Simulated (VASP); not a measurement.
How long does r²SCAN take for RuCl2?

The system is a crystal of composition RuCl2. A run at the r²SCAN level (6 atoms, 6×6×2 k mesh) took 12 min in VASP, with 1 MPI rank on an Intel Xeon Platinum 8375C (Ice Lake).

Cell: 6 atoms, space group C2/m, edges of 3.678, 3.678 and 8.843 Å, angles of 90°, 90° and 63°, 17.76 Å³ per atom. Single points with forces, stress and populations, run with VASP 6.6.1. Settings: a 6×6×2 k mesh; spin-polarised.

Method    Basis                    Gap (eV)  Pressure (GPa)  Largest force (eV/Å)  Net moment (μB)  Wall time  Hardware                                          Notes
PBE+U     PAW (Cl, Ru_pv), 500 eV  3.06      8.6             2.055                 0.00             7.4 min    1 MPI rank, Intel Xeon                            U = 6 eV on Ru
PBEsol+U  PAW (Cl, Ru_pv), 500 eV  –         11.8            1.040                 7.20             4.2 min    1 MPI rank, Intel Xeon                            U = 1 eV on Ru; total moment held
r²SCAN    PAW (Cl, Ru_pv), 520 eV  0.96      −0.8            2.550                 0.00             12 min     1 MPI rank, Intel Xeon Platinum 8375C (Ice Lake)

No ratio to PBE+U is drawn for r²SCAN, since the runs differ in hardware and settings. The forces show that the atoms are well away from equilibrium.

The r²SCAN run was launched with:
    mpirun -np 1 vasp_std > vasp.out

Each time is the wall time of a single run on a host shared with other jobs, which makes it rough. Gaps are read on the k mesh, which can miss the band edges. Results belong to these settings; their convergence is not shown here.
